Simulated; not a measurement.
Timings for BaCoO3: PBE and r²SCAN

The system is a periodic cell of composition BaCoO3. A run at the r²SCAN+U level (10 atoms, 6×6×6 k mesh) needed 18 s, on 4 threads of an Intel Xeon Platinum 8375C (Ice Lake). Every run below took under five minutes.

Cell: 10 atoms, edges of 5.645, 5.645 and 4.752 Å, angles of 90°, 90° and 120°, 13.11 Å³ per atom. Single points with forces and stress, run with an electronic-structure code.

Method    Basis                         k mesh  Gap (eV)  Pressure (GPa)  Largest force (eV/Å)  Net moment (μB)  Wall time  Hardware                                         Notes
PBE       PAW, 420 eV                   6×6×4   none      3.2             0.983                 2.00             65 s       1 thread, Arm Neoverse V1                        spin-polarised; also populations
r²SCAN+U  PAW (an earlier set), 500 eV  6×6×6   none      −0.7            2.017                 –                18 s       4 threads, Intel Xeon Platinum 8375C (Ice Lake)  U = 3 eV on Co; no spin polarisation

No ratio is drawn from the two times, since the runs differ in hardware and settings. The forces show that the atoms are well away from equilibrium.

The r²SCAN+U run was launched with:
    dft run input.yaml --threads 4 --pin off --max-ram 10240MiB --backend cpu --events-out ev --progress --plain --runs-dir out

Each time is the wall time of a single run on a host shared with other jobs, which makes it rough. The times of the program are those of a development build of December 2026. Results belong to these settings; their convergence is not shown here.
